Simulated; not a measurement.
# Timings for K7Ta8SnO24: PBEsol and HSE06

The system is a supercell of composition K7Ta8SnO24. A run at the HSE06 level (40 atoms, 1×1×1 shifted k mesh) needed 3.4 min, on 7 threads of an Arm Neoverse V2. Every run below took under five minutes.

Starting cell: 40 atoms, edges of 7.971 Å, angles of 90°, 12.66 Å³ per atom. Relaxation of the atoms, computed with an electronic-structure code. Further output: populations. Settings: plane waves to 420 eV with PAW; a 1×1×1 shifted k mesh; spin-polarised; symmetry off. PBEsol took 1.9 min on 7 threads of an Arm Neoverse V2. Result: gap 0.13 eV, net moment 1.00 μB.

Cell: 40 atoms, edges of 7.971 Å, angles of 90°, 12.66 Å³ per atom. Its atoms' positions may differ from those above. Single point with forces, populations and analysis of states, run with an electronic-structure code. Settings: plane waves to 420 eV with PAW; a 1×1×1 shifted k mesh; spin-polarised; symmetry off. HSE06 took 3.4 min on 7 threads of an Arm Neoverse V2. Result: gap 0.60 eV, largest force 0.369 eV/Å, net moment 1.00 μB.

At one k point in this cell, the results of HSE06 may be off.

The HSE06 run was launched with `dft run in.yaml --threads 7 --pin off --max-ram 13300MiB --runs-dir r --events-out ev --progress --plain`.

Each time is the wall time of a single run on a host shared with other jobs, which makes it rough. The times of the program are those of a development build of December 2026. With spin, its times can include a search for a lower state. Gaps lie between the cell's highest filled and lowest empty level on the k mesh. The 1×1×1 mesh is coarse, and a denser one would cost more. Results belong to these settings; their convergence is not shown here.
